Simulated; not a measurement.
# CH4AlNSi: results and run times by method

CH4AlNSi has 8 atoms, and is taken here as neutral and with spin multiplicity 1. A run at the B3LYP-D4/def2-TZVPP level (202 basis functions) took 4.8 s, on 2 threads of an Arm Neoverse V1. Every run below took under a minute.

Neighbour distances include: Si–N 1.75 Å, Si–C 1.65 Å, Al–N 1.78 Å, Si–H 1.47 Å. Single points, computed with an electronic-structure code. Settings: def2-TZVPP (202 functions). Each run used 2 threads of an Arm Neoverse V1.
- PBE-D4: 6.0 s; energy −626.70554 hartree
- r²SCAN-D4: 14 s; energy −626.98855 hartree
- B3LYP-D4: 4.8 s; energy −627.14924 hartree
- PBE0-D4: 4.0 s; energy −626.73492 hartree, HOMO–LUMO gap 1.31 eV
- ωB97M-V: 20 s; energy −626.98061 hartree

At the same numerical settings on the same kind of machine, r²SCAN-D4 took about 2.3 times as long as PBE-D4, and ωB97M-V about 3.3 times.

The B3LYP-D4 run was launched with `dft run in.yaml --threads 2 --pin off --events-out ev --progress --plain --max-ram 4352MiB`.

Each time is the wall time of a single run on a host shared with other jobs, which makes it rough. The program was a development build of December 2026, and later builds may differ in speed. Unless noted, its times include a search for a lower state from other starts. The results hold for the settings shown, and need not be converged.
